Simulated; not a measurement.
# The cost of calculations on C3H7BCa

C3H7BCa has 12 atoms, and is taken here as neutral and with spin multiplicity 1. A run at the r²SCAN-D4/def2-SVP level (115 basis functions) took 2.7 s, on 2 threads of an Arm Neoverse V1. Every run below took under ten seconds.

Neighbour distances include: Ca–C 2.33 Å, Ca–B 2.40 Å, C–C 1.31 to 1.51 Å, B–C 1.45 Å. Single points, run with an electronic-structure code. Each run used 2 threads of an Arm Neoverse V1.

| Method | Basis | Energy (hartree) | Wall time | Notes |
| --- | --- | --- | --- | --- |
| r²SCAN-D4 | def2-SVP (115 functions) | −820.55965 | 2.7 s | no search from other starts |
| HF | STO-3G (40 functions) | −810.45583 | 0.22 s |  |

No cost ratio is given, since the runs differ in settings.

The r²SCAN-D4/def2-SVP run was launched with `dft run input.yaml --threads 2 --pin off --max-ram 4350MiB --events-out events.jsonl --progress --plain --runs-dir runs`.

Each time is the wall time of a single run on a shared host, where other jobs can slow it. The times of the program are those of a development build of December 2026. Unless noted, its times include a search for a lower state from other starts. The results hold for the settings shown, and need not be converged.
